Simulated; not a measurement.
Timings for SnSiNHF2: HF and r²SCAN

SnSiNHF2 (SMILES N=[Si]=[Sn]([F])[F]) has 6 atoms, and is taken here as neutral and with spin multiplicity 1. A run at the r²SCAN-D4/def2-SVP level (91 basis functions) finished in 2.5 s, on 1 thread of an Intel Xeon Platinum 8259CL (Cascade Lake).

Neighbour distances: Sn–Si 2.86 Å, Sn–F 2.13 to 2.14 Å, Si–N 1.59 Å, N–H 1.00 Å. Single points, run with an electronic-structure code. Each run used 1 thread of an Intel Xeon Platinum 8259CL (Cascade Lake).

Method     Basis                    Energy (hartree)  HOMO–LUMO gap (eV)  Wall time  Notes
r²SCAN-D4  def2-SVP (91 functions)  −758.50644        3.98                2.5 s      no search from other starts; core potential
HF         STO-3G (52 functions)    −6499.14747       –                   1.4 s

No cost ratio is given, since the runs differ in settings.

The r²SCAN-D4/def2-SVP run was launched with:
    dft run input.yaml --threads 1 --pin off --max-ram 2610MiB --events-out events.jsonl --progress --plain --runs-dir runs

Each time is the wall time of a single run on a host shared with other jobs, which makes it rough. The times of the program are those of a development build of December 2026. Unless noted, its times include a search for a lower state from other starts. The results hold for the settings shown, and need not be converged.
